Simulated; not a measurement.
# C5Si3: results and run times by method

C5Si3 has 8 atoms, and is taken here as neutral and with spin multiplicity 1. A run at the CCSD(T)/def2-SVP level (124 basis functions) took 9.5 s, on 4 threads of an Arm Neoverse V1, building on an earlier run. Every run below took under ten seconds.

Neighbour distances: Si–C 1.79 to 1.96 Å, C–C 1.31 to 1.50 Å. Single points, computed with an electronic-structure code. Settings: no search from other starts; started from an earlier run. Each run used 4 threads of an Arm Neoverse V1.

| Method | Basis | Energy (hartree) | Correlation energy (hartree) | HOMO–LUMO gap (eV) | Dipole (D) | Wall time | Notes |
| --- | --- | --- | --- | --- | --- | --- | --- |
| LDA | def2-TZVP (266 functions) | −1053.70136 | – | 2.10 | – | 2.0 s |  |
| PBE-D4 | def2-TZVP (266 functions) | −1058.21855 | – | 2.15 | 1.60 | 4.2 s | also forces |
| r²SCAN-D4 | def2-TZVP (266 functions) | −1058.67856 | – | 2.40 | – | 7.0 s |  |
| LC-ωPBE | def2-TZVP (266 functions) | −1058.36523 | – | 8.34 | – | 4.6 s |  |
| PBE0-D4 | def2-TZVP (266 functions) | −1058.28025 | – | 3.93 | – | 7.5 s |  |
| CCSD(T) | def2-SVP (124 functions) | −1056.40092 | −0.94711 | – | – | 9.5 s | 20 frozen orbitals |

No ratio to PBE-D4/def2-TZVP is drawn for the higher levels, since the runs differ in settings.

The CCSD(T)/def2-SVP run was launched with `dft run in.yaml --threads 4 --pin off --events-out ev --progress --plain --max-ram 8704MiB`.

Times are wall-clock times, each measured once on a host shared with other jobs, which makes it rough. The program was a development build of December 2026, and later builds may differ in speed. The results hold for the settings shown, and need not be converged.
